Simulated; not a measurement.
# The cost of calculations on BH3O2BrCl

BH3O2BrCl has 8 atoms, and is taken here as neutral and with spin multiplicity 1. A geometry optimisation at the PBE0-D4/def2-SVP level (107 basis functions) finished in 18 s, on 2 threads of an Intel Xeon 6975P-C (Granite Rapids).

Neighbour distances at the start: B–Cl 1.77 Å, B–O 1.34 to 1.39 Å, Br–H 1.50 Å, O–H 0.96 to 0.97 Å. No bond of normal length joins BH2O2Cl and HBr, which come within 2.21 Å. Geometry optimisation, run with an electronic-structure code. Settings: def2-SVP (107 functions). CAM-B3LYP-D4 took 38 s on 4 threads of an Arm Neoverse V1. Result: energy −3211.11145 hartree, dipole 2.21 D.

Neighbour distances at the start: B–Cl 1.84 Å, B–O 1.34 Å, Br–H 1.50 Å, O–H 0.96 Å. No bond of normal length joins BH2O2Cl and HBr, which come within 2.57 Å. Geometry optimisation, computed with an electronic-structure code. Settings: def2-SVP (107 functions). PBE0-D4 took 18 s on 2 threads of an Intel Xeon 6975P-C (Granite Rapids). Result: energy −3210.39046 hartree, dipole 1.92 D.

The PBE0-D4 run was launched with `dft run input.yaml --threads 2 --pin off --max-ram 3072MiB --backend cpu --events-out ev --progress --plain --runs-dir out`.

Each time is the wall time of a single run on a host shared with other jobs, which makes it rough. The times of the program are those of a development build of December 2026. Unless noted, its times include a search for a lower state from other starts. The results hold for the settings shown, and need not be converged.
